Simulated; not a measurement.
# The cost of calculations on InPH3F3

InPH3F3 has 8 atoms, and is taken here as neutral and with spin multiplicity 3, which need not be its ground state. A run at the PBE0-D4/def2-TZVP level (198 basis functions) took 45 s, on 4 threads of an Intel Xeon at 2.5 GHz. Every run below took under a minute.

Neighbour distances: In–P 2.83 Å, P–F 1.59 Å, In–H 1.73 Å. Single points, run with an electronic-structure code. Settings: def2-TZVP (198 functions); unrestricted; no search from other starts; core potential. Each run used 4 threads of an Intel Xeon at 2.5 GHz.

| Method | Energy (hartree) | Wall time | Notes |
| --- | --- | --- | --- |
| PBE-D4 | −832.40806 | 16 s | started from an earlier run |
| r²SCAN-D4 | −832.76570 | 38 s | started from an earlier run |
| PBE0-D4 | −832.41998 | 45 s |  |

No ratio to PBE-D4 is drawn for r²SCAN-D4 or PBE0-D4, because of different settings or a start from an earlier run.

The PBE0-D4 run was launched with `dft run in.yaml --threads 4 --pin off --events-out ev --progress --plain --max-ram 3916MiB`.

Each time is the wall time of a single run on a shared host, where other jobs can slow it. The program was a development build of December 2026, and later builds may differ in speed. Results belong to these settings; their convergence is not shown here.
